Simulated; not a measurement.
# C5H7FO2S at 2 levels of theory: results, times and hardware

C5H7FO2S (SMILES CC1=C(F)CS(=O)(=O)C1) has 16 atoms, and is taken here as neutral and with spin multiplicity 1. A run at the r²SCAN-D4/def2-SVP level (165 basis functions) needed 3.0 s, on 4 threads of an Arm Neoverse V1. Every run below took under ten seconds.

Neighbour distances include: S–O 1.43 Å, C–S 1.83 Å, C–F 1.35 Å, C–C 1.33 to 1.49 Å. Single points, computed with an electronic-structure code. Hardware for each run: 4 threads of an Arm Neoverse V1.
- r²SCAN-D4 (def2-SVP, 165 functions; no search from other starts): 3.0 s; energy −842.42892 hartree
- HF (STO-3G, 56 functions): 0.30 s; energy −829.60638 hartree

No cost ratio is given, since the runs differ in settings.

The r²SCAN-D4/def2-SVP run was launched with `dft run input.yaml --threads 4 --pin off --max-ram 7830MiB --events-out events.jsonl --progress --plain --runs-dir runs`.

Times are wall-clock times, each measured once on a host shared with other jobs, which makes it rough. The program was a development build of December 2026, and later builds may differ in speed. Unless noted, its times include a search for a lower state from other starts. The results hold for the settings shown, and need not be converged.
